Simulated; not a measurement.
# CH7N3OW: results and run times by method

CH7N3OW has 13 atoms, and is taken here as neutral and with spin multiplicity 1. A run at the CCSD(T)/def2-SVP level (137 basis functions) needed 79 s, on 2 threads of an Arm Neoverse V1. Every run below took under five minutes.

Neighbour distances include: W–O 1.72 Å, W–N 1.77 to 1.96 Å, W–C 2.13 Å, N–N 1.33 Å. Single points, computed with an electronic-structure code. Settings: core potential. Hardware for each run: 2 threads of an Arm Neoverse V1.
- MP2 (def2-TZVPP, 309 functions; 5 frozen orbitals): 15 s; energy −348.28521 hartree, correlation energy −1.58232 hartree
- CCSD(T) (def2-SVP, 137 functions; 5 frozen orbitals): 79 s; energy −347.61197 hartree, correlation energy −1.28184 hartree

No ratio is drawn from the two times, since the runs differ in settings.

The CCSD(T)/def2-SVP run was launched with `dft run input.yaml --threads 2 --pin off --max-ram 6090MiB --events-out events.jsonl --progress --plain --runs-dir runs`.

Each time is the wall time of a single run on a shared host, where other jobs can slow it. The program was a development build of December 2026, and later builds may differ in speed. Unless noted, its times include a search for a lower state from other starts. The results hold for the settings shown, and need not be converged.
